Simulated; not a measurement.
# Timings for C2H8N2Zn: HF and r²SCAN

C2H8N2Zn has 13 atoms, and is taken here as neutral and with spin multiplicity 3, which need not be its ground state. A run at the r²SCAN-D4/def2-SVP level (127 basis functions) took 5.4 s, on 2 threads of an Arm Neoverse V2. Every run below took under ten seconds.

Neighbour distances include: Zn–C 2.17 Å, C–N 1.42 Å, C–C 1.49 Å, N–H 1.01 to 1.02 Å. No bond of normal length joins C2H5NZn and NH3, which come within 2.22 Å. Single points, computed with an electronic-structure code. Settings: unrestricted. Each run used 2 threads of an Arm Neoverse V2.
- r²SCAN-D4 (def2-SVP, 127 functions; no search from other starts): 5.4 s; energy −1969.30646 hartree
- HF (STO-3G, 46 functions): 6.9 s; energy −1944.34497 hartree

No ratio is drawn from the two times, since the runs differ in settings. ⟨S²⟩ of the unrestricted determinant reaches 2.99, against 2.00 for a pure spin state.

The r²SCAN-D4/def2-SVP run was launched with `dft run input.yaml --threads 2 --pin off --max-ram 6090MiB --events-out events.jsonl --progress --plain --runs-dir runs`.

Each time is the wall time of a single run on a shared host, where other jobs can slow it. The times of the program are those of a development build of December 2026. Unless noted, its times include a search for a lower state from other starts. Results belong to these settings; their convergence is not shown here.
